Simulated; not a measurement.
# How long does B3LYP take for C20H12S5?

C20H12S5 has 37 atoms, and is taken here with a charge of +1 and with spin multiplicity 2. A run at the B3LYP-D4/def2-TZVP level (877 basis functions) finished in 15 s, on one NVIDIA H100 GPU and 2 threads of an AMD EPYC 7R13 (Zen 3), building on an earlier run.

Neighbour distances: C–S 1.73 to 1.75 Å, C–C 1.38 to 1.45 Å, C–H 1.10 Å. Single points, computed with an electronic-structure code. Settings: def2-TZVP (877 functions); unrestricted; no search from other starts; density fitting. Each one ran with one NVIDIA H100 GPU and 2 threads of an AMD EPYC 7R13 (Zen 3).
- PBE-D4 (started from an earlier run): 16 s; energy −2758.67673 hartree
- B3LYP-D4 (started from an earlier run): 15 s; energy −2760.57490 hartree
- PBE0-D4: 24 s; energy −2758.85698 hartree

No ratio to PBE-D4 is drawn for B3LYP-D4 or PBE0-D4, because of different settings or a start from an earlier run.

The B3LYP-D4 run was launched with `dft run in.yaml --threads 2 --pin off --events-out ev --progress --plain --max-ram 32768MiB --backend cuda --devices 0, --max-vram 18GiB`.

Times are wall-clock times, each measured once on a host shared with other jobs, which makes it rough. Other jobs may have used the GPU too. The program was a development build of December 2026, and later builds may differ in speed. The results hold for the settings shown, and need not be converged.
